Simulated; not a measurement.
The cost of calculations on Yb2AlAs3

The system is a crystal of composition Yb2AlAs3. A run at the r²SCAN level (6 atoms, 9×9×8 k mesh) needed 4.3 min, on 1 thread of an Arm Neoverse V1.

Cell: 6 atoms, space group P6/mmm, edges of 5.957, 5.957 and 4.631 Å, angles of 90°, 90° and 120°, 23.72 Å³ per atom. Single points with forces, stress, bands on a path, DOS, Bader charges and populations, run with an electronic-structure code. Settings: a 9×9×8 k mesh; no spin polarisation. Hardware for each run: 1 thread of an Arm Neoverse V1.

Method  Basis        Gap (eV)  Pressure (GPa)  Wall time  Notes
PBE     PAW, 420 eV  none      0.0             2.5 min    also fields on a grid
r²SCAN  PAW, 500 eV  none      −0.9            4.3 min

No cost ratio is given, since the runs differ in settings.

The r²SCAN run was launched with:
    dft run input.yaml --threads 1 --pin off --max-ram 2048MiB --backend cpu --events-out ev --progress --plain --runs-dir out

Each time is the wall time of a single run on a shared host, where other jobs can slow it. The times of the program are those of a development build of December 2026. The results hold for the settings shown, and need not be converged.
